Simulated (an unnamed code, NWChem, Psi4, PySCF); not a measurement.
# PbO at 14 levels of theory: results, times and hardware

PbO has 2 atoms, and is taken here with a charge of +1 and with spin multiplicity 2. A run at the CCSD(T)/def2-TZVP level (81 basis functions) needed 12 s in the unnamed code, on 1 thread of an AMD EPYC 9R45 (Zen 5). Every run below took under five minutes.

Neighbour distances: Pb–O 1.92 Å. Single points, computed with the unnamed code. Settings: def2-TZVP (81 functions); unrestricted; core potential. Each one ran with 1 thread of an AMD EPYC 9R45 (Zen 5).

| Method | Energy (hartree) | Correlation energy (hartree) | Wall time | Notes |
| --- | --- | --- | --- | --- |
| PBE | −267.73009 | – | 8.7 s |  |
| SVWN5 | −266.97148 | – | 5.1 s |  |
| r²SCAN | −267.82837 | – | 24 s |  |
| HF | −266.43384 | – | 2.8 s |  |
| B3LYP | −267.84185 | – | 8.1 s |  |
| PBE0 | −267.69451 | – | 7.5 s |  |
| ωB97M-V | −267.68144 | – | 36 s |  |
| B2PLYP | −267.50278 | – | 8.4 s | 5 frozen orbitals |
| MP2 | −266.98157 | −0.54773 | 5.1 s | 5 frozen orbitals |
| RPA@PBE | −267.16259 | −0.77891 | 12 s | 5 frozen orbitals |
| CCSD(T) | −266.98048 | −0.54664 | 12 s | 5 frozen orbitals |

No ratio to PBE is drawn for the higher levels, because of different settings or searches for a lower state. MP2 gives 100 % of the correlation energy of CCSD(T).

The geometry is the same as above. Single points, run with Psi4 1.11. Settings: def2-TZVP (81 functions); unrestricted; core potential.

| Method | Energy (hartree) | Correlation energy (hartree) | Notes |
| --- | --- | --- | --- |
| PBE | −267.72935 | – | also forces |
| TPSS | −267.72980 | – | also forces |
| HF | −266.41330 | – | also forces |
| PBE0 | −267.68679 | – | also forces |
| B2PLYP | −267.49752 | – | 5 frozen orbitals; density fitting for correlation |
| MP2 | −266.97386 | −0.56055 | 5 frozen orbitals |
| MP3 | −266.94372 | −0.53042 | 5 frozen orbitals |
| CCSD(T) | −266.97524 | −0.56194 | 5 frozen orbitals |

MP2 gives 100 % of the correlation energy of CCSD(T).

The geometry is the same as above. Single points, run with NWChem 7.3.0. Settings: def2-TZVP (81 functions); unrestricted; core potential.

| Method | Energy (hartree) | Correlation energy (hartree) | Notes |
| --- | --- | --- | --- |
| PBE | −267.72935 | – |  |
| r²SCAN | −267.82367 | – |  |
| HF | −266.41330 | – |  |
| PBE0 | −267.68679 | – |  |
| B2PLYP | −267.49751 | – | 5 frozen orbitals |
| MP2 | −266.97386 | −0.56055 | 5 frozen orbitals |
| CCSD | −266.95777 | −0.54446 | 5 frozen orbitals |

MP2 gives 103 % of the correlation energy of CCSD.

The geometry is the same as above. Single points, run with PySCF 2.14.0. Settings: def2-TZVP (81 functions); unrestricted; core potential.

| Method | Energy (hartree) | Correlation energy (hartree) | Notes |
| --- | --- | --- | --- |
| PBE | −267.72935 | – |  |
| r²SCAN | −267.82835 | – |  |
| PBE0 | −267.69451 | – |  |
| B2PLYP | −267.50278 | – | 5 frozen orbitals |
| CCSD(T) | −266.97524 | −0.56194 | 5 frozen orbitals |

The CCSD(T) (unnamed code) run was launched with `dft run job.yaml --threads 1 --pin off --max-ram 3480MiB --events-out events.jsonl --progress --plain --runs-dir runs`.

Each time is the wall time of a single run on a shared host, where other jobs can slow it. The unnamed code was a development build of December 2026, and later builds may differ in speed. Unless noted, its times include a search for a lower state from other starts. The results hold for the settings shown, and need not be converged.
